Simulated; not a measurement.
# ZnSi7O15 at 3 levels of theory: results, times and hardware

The system is a supercell of composition ZnSi7O15. A run at the HSE06 level (23 atoms, 1×1×1 shifted k mesh) took 11 s, on 8 threads of an Arm Neoverse V2, building on an earlier run. Every run below took under a minute.

Cell: 23 atoms, edges of 8.726, 8.726 and 7.186 Å, angles of 65.7°, 65.7° and 48.6°, 15.93 Å³ per atom. Single points with forces, computed with an electronic-structure code. Settings: a 1×1×1 shifted k mesh; no spin polarisation. Each run used 8 threads of an Arm Neoverse V2.
- PBE (plane waves to 550 eV with PAW (an earlier set)): 2.2 s; gap 4.47 eV, largest force 0.025 eV/Å
- r²SCAN (plane waves to 500 eV with PAW (an earlier set)): 3.1 s; gap 5.05 eV, largest force 0.668 eV/Å
- HSE06 (plane waves to 420 eV with PAW (an earlier set); started from an earlier run; also populations and analysis of states): 11 s; gap 6.29 eV, largest force 0.798 eV/Å

No ratio to PBE is drawn for r²SCAN or HSE06, since the runs differ in settings.

The HSE06 run was launched with `dft run input.yaml --threads 8 --pin off --max-ram 19783MiB --backend cpu --events-out ev --progress --plain --runs-dir out`.

Each time is the wall time of a single run on a host shared with other jobs, which makes it rough. The times of the program are those of a development build of December 2026. Gaps lie between the cell's highest filled and lowest empty level on the k mesh. The 1×1×1 mesh is coarse, and a denser one would cost more. Results belong to these settings; their convergence is not shown here.
